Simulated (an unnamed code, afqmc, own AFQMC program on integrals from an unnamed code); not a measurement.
Timings for AlGeH: PBE, full CI and more

AlGeH has 3 atoms, and is taken here as neutral and with spin multiplicity 1. A run at the full CI/cc-pVDZ level (50 basis functions) finished in 58 s in the unnamed code, on one NVIDIA H100 GPU and 5 threads of an AMD EPYC 7R13 (Zen 3).

Neighbour distances: Al–Ge 2.45 Å, Ge–H 1.69 Å. Single points, run with the unnamed code.

Method   Basis                   Energy (hartree)  Correlation energy (hartree)  Wall time  Hardware                                            Notes
LDA      cc-pVTZ (91 functions)  −2315.79482       –                             8.0 s      1 thread, AMD EPYC 7R13 (Zen 3)                     unrestricted
PBE      cc-pVTZ (91 functions)  −2319.56533       –                             15 s       1 thread, AMD EPYC 7R13 (Zen 3)                     unrestricted
r²SCAN   cc-pVTZ (91 functions)  −2319.97718       –                             37 s       1 thread, AMD EPYC 7R13 (Zen 3)                     unrestricted
HF       cc-pVTZ (91 functions)  −2317.86183       –                             12 s       1 thread, AMD EPYC 7R13 (Zen 3)                     unrestricted
B3LYP    cc-pVTZ (91 functions)  −2320.08365       –                             19 s       1 thread, AMD EPYC 7R13 (Zen 3)                     unrestricted
PBE0     cc-pVTZ (91 functions)  −2319.63801       –                             16 s       1 thread, AMD EPYC 7R13 (Zen 3)                     unrestricted
ωB97M-V  cc-pVTZ (91 functions)  −2319.87896       –                             56 s       1 thread, AMD EPYC 7R13 (Zen 3)                     unrestricted
B2PLYP   cc-pVTZ (91 functions)  −2319.48103       –                             27 s       1 thread, AMD EPYC 7R13 (Zen 3)                     19 frozen orbitals; unrestricted
RPA@PBE  cc-pVTZ (91 functions)  −2318.13367       −0.30448                      25 s       1 thread, AMD EPYC 7R13 (Zen 3)                     19 frozen orbitals; unrestricted
full CI  cc-pVDZ (50 functions)  −2317.92297       –                             58 s       1 × NVIDIA H100 + 5 threads, AMD EPYC 7R13 (Zen 3)  19 frozen orbitals

No ratio to PBE/cc-pVTZ is drawn for the higher levels, because of different hardware or settings or searches for a lower state. ⟨S²⟩ of the unrestricted determinant reaches 1.18, against 0.00 for a pure spin state.

Another geometry was used too. Neighbour distances: Al–Ge 2.30 Å, Ge–H 1.69 Å. Single points, computed with afqmc (an in-house AFQMC program). Settings: 8 correlated electrons; integrals made beforehand.

Method    Basis                   Energy (hartree)  Notes
AFQMC/HF  cc-pVDZ (50 functions)  −2317.91962       phaseless, with the HF trial state; statistical error 1.82 millihartree
AFQMC/HF  cc-pVTZ (91 functions)  −2318.02180       phaseless, with the HF trial state; statistical error 0.85 millihartree

The geometry is the same as just above. Single points, run with the unnamed code. Settings: cc-pVDZ (50 functions); unrestricted.

Method  Energy (hartree)  Correlation energy (hartree)  Wall time  Hardware                         Notes
PBE     −2319.48218       –                             9.0 s      1 thread, Intel Xeon at 2.6 GHz
MP2     −2317.89491       −0.16484                      0.60 s     1 thread, Arm Neoverse V2        14 frozen orbitals; no search from other starts

No ratio is drawn from the two times, since the runs differ in hardware and settings. ⟨S²⟩ of the unrestricted determinant reaches 1.01, against 0.00 for a pure spin state.

Another geometry was used too. Neighbour distances: Al–Ge 2.31 Å, Ge–H 1.76 Å. The geometry need not be a minimum. Single points, run with the unnamed code. Each run used 1 thread of an Intel Xeon at 2.6 GHz.

Method          Basis                   Energy (hartree)  Wall time  Notes
PBE             cc-pVDZ (50 functions)  −2319.48286       8.0 s      unrestricted
SC-NEVPT2(8,7)  STO-3G (28 functions)   −2291.23321       5.0 s      frozen core

No cost ratio is given, since the runs differ in settings. ⟨S²⟩ of the unrestricted determinant reaches 1.01, against 0.00 for a pure spin state.

The full CI/cc-pVDZ run was launched with:
    dft run in.yaml --threads 5 --pin off --events-out ev --progress --plain --max-ram 130560MiB --backend cuda --devices 0, --max-vram 75GiB

Each time is the wall time of a single run on a host shared with other jobs, which makes it rough. Other jobs may have used the GPU too. The times of the unnamed code are those of a development build of December 2026. Unless noted, its times include a search for a lower state from other starts. Results belong to these settings; their convergence is not shown here.
